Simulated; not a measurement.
# Timings for C3H11B: PBE, CCSD(T) and more

C3H11B has 15 atoms, and is taken here as neutral and with spin multiplicity 1. A run at the CCSD(T)/def2-TZVPP level (278 basis functions) took 2.7 min, on 4 threads of an Arm Neoverse V2. Every run below took under five minutes.

Neighbour distances: B–C 1.59 to 1.78 Å, C–H 1.09 to 1.10 Å, B–H 1.27 to 1.30 Å. The geometry comes from a search for a transition state. Single points, computed with an electronic-structure code. Each one ran with 4 threads of an Arm Neoverse V2.

| Method | Basis | Energy (hartree) | Correlation energy (hartree) | HOMO–LUMO gap (eV) | Wall time | Notes |
| --- | --- | --- | --- | --- | --- | --- |
| LDA | def2-TZVPP (278 functions) | −144.32829 | – | – | 1.2 s |  |
| PBE-D4 | def2-TZVPP (278 functions) | −145.57599 | – | – | 1.9 s |  |
| B97M-V | def2-TZVPP (278 functions) | −145.80893 | – | – | 8.0 s |  |
| r²SCAN-D4 | def2-TZVPP (278 functions) | −145.69859 | – | – | 3.6 s |  |
| HF | STO-3G (31 functions) | −142.87043 | – | – | 0.10 s |  |
| B3LYP-D4 | def2-TZVPP (278 functions) | −145.82345 | – | – | 2.3 s |  |
| PBE0-D4 | def2-TZVPP (278 functions) | −145.60911 | – | 9.08 | 2.6 s |  |
| ωB97M-V | def2-TZVPP (278 functions) | −145.68141 | – | – | 7.5 s |  |
| B2PLYP | def2-TZVPP (278 functions) | −145.63429 | – | – | 5.5 s | 4 frozen orbitals |
| MP2 | def2-QZVPP (558 functions) | −145.41454 | −0.74424 | – | 28 s | 4 frozen orbitals |
| RPA@PBE | def2-TZVPP (278 functions) | −145.84501 | −1.21824 | – | 5.5 s | 4 frozen orbitals |
| CCSD(T) | def2-TZVPP (278 functions) | −145.44740 | −0.78464 | – | 2.7 min | 4 frozen orbitals |

With matching settings and hardware, B2PLYP/def2-TZVPP took about 2.9 times as long as PBE-D4/def2-TZVPP, RPA@PBE/def2-TZVPP about 2.9 times and CCSD(T)/def2-TZVPP about 85 times. No ratio to PBE-D4/def2-TZVPP is drawn for MP2/def2-QZVPP, since the runs differ in settings.

The CCSD(T)/def2-TZVPP run was launched with `dft run in.yaml --threads 4 --pin off --events-out ev --progress --plain --max-ram 9574MiB`.

Each time is the wall time of a single run on a host shared with other jobs, which makes it rough. The times of the program are those of a development build of December 2026. Unless noted, its times include a search for a lower state from other starts. Results belong to these settings; their convergence is not shown here.
